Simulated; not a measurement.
# What HF and r²SCAN cost for CH5CuSi

CH5CuSi has 8 atoms, and is taken here as neutral and with spin multiplicity 1. A run at the r²SCAN-D4/def2-SVP level (88 basis functions) finished in 2.6 s, on 2 threads of an Arm Neoverse V1.

Neighbour distances: Cu–C 1.88 Å, Cu–H 1.52 Å, Si–H 1.47 Å, C–H 1.09 Å. No bond of normal length joins CH3Cu and SiH2, which come within 2.64 Å. Single points, computed with an electronic-structure code. Each run used 2 threads of an Arm Neoverse V1.
- r²SCAN-D4 (def2-SVP, 88 functions; no search from other starts): 2.6 s; energy −1970.49027 hartree
- HF (STO-3G, 37 functions): 1.1 s; energy −1946.04611 hartree

No ratio is drawn from the two times, since the runs differ in settings.

The r²SCAN-D4/def2-SVP run was launched with `dft run input.yaml --threads 2 --pin off --max-ram 4350MiB --events-out events.jsonl --progress --plain --runs-dir runs`.

Each time is the wall time of a single run on a host shared with other jobs, which makes it rough. The program was a development build of December 2026, and later builds may differ in speed. Unless noted, its times include a search for a lower state from other starts. Results belong to these settings; their convergence is not shown here.
